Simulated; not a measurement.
# C6H5FN2 at 3 levels of theory: results, times and hardware

C6H5FN2 (SMILES C=Cc1ncc(F)cn1) has 14 atoms, and is taken here as neutral and with spin multiplicity 1. A run at the CCSD(T)/def2-SVP level (151 basis functions) finished in 58 s, on 4 threads of an Arm Neoverse V1. Every run below took under a minute.

Neighbour distances: C–F 1.33 Å, C–N 1.33 to 1.35 Å, C–C 1.34 to 1.47 Å, C–H 1.09 to 1.10 Å. Single points, computed with an electronic-structure code. Each one ran with 4 threads of an Arm Neoverse V1.
- MP2 (def2-TZVPP, 349 functions; 9 frozen orbitals): 14 s; energy −440.15834 hartree, correlation energy −1.56830 hartree
- CCSD(T) (def2-SVP, 151 functions; 9 frozen orbitals): 58 s; energy −439.44879 hartree, correlation energy −1.36322 hartree

No cost ratio is given, since the runs differ in settings.

Another geometry was used too. Neighbour distances: C–F 1.34 Å, C–N 1.32 to 1.33 Å, C–C 1.33 to 1.46 Å, C–H 1.08 Å. Single point, computed with an electronic-structure code. Settings: def2-SVP (151 functions); no search from other starts. r²SCAN-D4 took 2.1 s on 4 threads of an Arm Neoverse V1. Result: energy −440.39564 hartree.

The CCSD(T)/def2-SVP run was launched with `dft run input.yaml --threads 4 --pin off --max-ram 7830MiB --events-out events.jsonl --progress --plain --runs-dir runs`.

Times are wall-clock times, each measured once on a host shared with other jobs, which makes it rough. The times of the program are those of a development build of December 2026. Unless noted, its times include a search for a lower state from other starts. The results hold for the settings shown, and need not be converged.
